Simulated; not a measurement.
# What r²SCAN and CCSD(T) cost for C3H3BrF2O

C3H3BrF2O (SMILES CC(F)(F)C(=O)Br) has 10 atoms, and is taken here as neutral and with spin multiplicity 1. A run at the CCSD(T)/def2-SVP level (131 basis functions) took 29 s, on 4 threads of an Arm Neoverse V2. Every run below took under a minute.

Neighbour distances include: C–Br 1.93 Å, C–F 1.35 Å, C–O 1.18 Å, C–C 1.50 to 1.55 Å. Single points, computed with an electronic-structure code. Each one ran with 4 threads of an Arm Neoverse V2.
- MP2 (def2-TZVPP, 276 functions; 15 frozen orbitals): 6.3 s; energy −2963.15656 hartree, correlation energy −1.48746 hartree
- CCSD(T) (def2-SVP, 131 functions; 15 frozen orbitals): 29 s; energy −2962.12129 hartree, correlation energy −1.24127 hartree

No ratio is drawn from the two times, since the runs differ in settings.

Another geometry was used too. Neighbour distances include: C–Br 1.92 Å, C–F 1.36 Å, C–O 1.18 Å, C–C 1.51 to 1.54 Å. Single point, computed with an electronic-structure code. Settings: def2-SVP (131 functions); no search from other starts. r²SCAN-D4 took 1.3 s on 4 threads of an Arm Neoverse V2. Result: energy −2964.39318 hartree.

The CCSD(T)/def2-SVP run was launched with `dft run input.yaml --threads 4 --pin off --max-ram 7830MiB --events-out events.jsonl --progress --plain --runs-dir runs`.

Each time is the wall time of a single run on a shared host, where other jobs can slow it. The times of the program are those of a development build of December 2026. Unless noted, its times include a search for a lower state from other starts. The results hold for the settings shown, and need not be converged.
